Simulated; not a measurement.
What PBE and RPA@PBE cost for Mo3

Mo3 has 3 atoms, and is taken here as neutral and with spin multiplicity 3, which need not be its ground state. A run at the RPA@PBE/def2-TZVP level (120 basis functions) finished in 4.3 s, on 4 threads of an Intel Xeon Platinum 8259CL (Cascade Lake), building on an earlier run. Every run below took under a minute.

Neighbour distances: Mo–Mo 2.11 to 2.45 Å. Single points, computed with an electronic-structure code. Settings: def2-TZVP (120 functions); unrestricted; no search from other starts; core potential; started from an earlier run. Each run used 4 threads of an Intel Xeon Platinum 8259CL (Cascade Lake).

Method      Energy (hartree)  Correlation energy (hartree)  Wall time  Notes
BLYP-D4     −204.46633        –                             3.8 s
PBE-D4      −204.60970        –                             2.9 s
r²SCAN-D4   −204.58759        –                             5.0 s
HF          −202.42576        –                             9.0 s
HSE06-D4    −204.42865        –                             4.4 s
r²SCAN0-D4  −204.40111        –                             13 s
ωB97X-V     −204.24522        –                             29 s
RPA@PBE     −204.05804        −1.89720                      4.3 s      no frozen orbitals

No ratio to PBE-D4 is drawn for the higher levels, because of a start from an earlier run. ⟨S²⟩ of the unrestricted determinant reaches 7.28, against 2.00 for a pure spin state.

The RPA@PBE run was launched with:
    dft run in.yaml --threads 4 --pin off --events-out ev --progress --plain --max-ram 3916MiB

Times are wall-clock times, each measured once on a host shared with other jobs, which makes it rough. The times of the program are those of a development build of December 2026. Results belong to these settings; their convergence is not shown here.
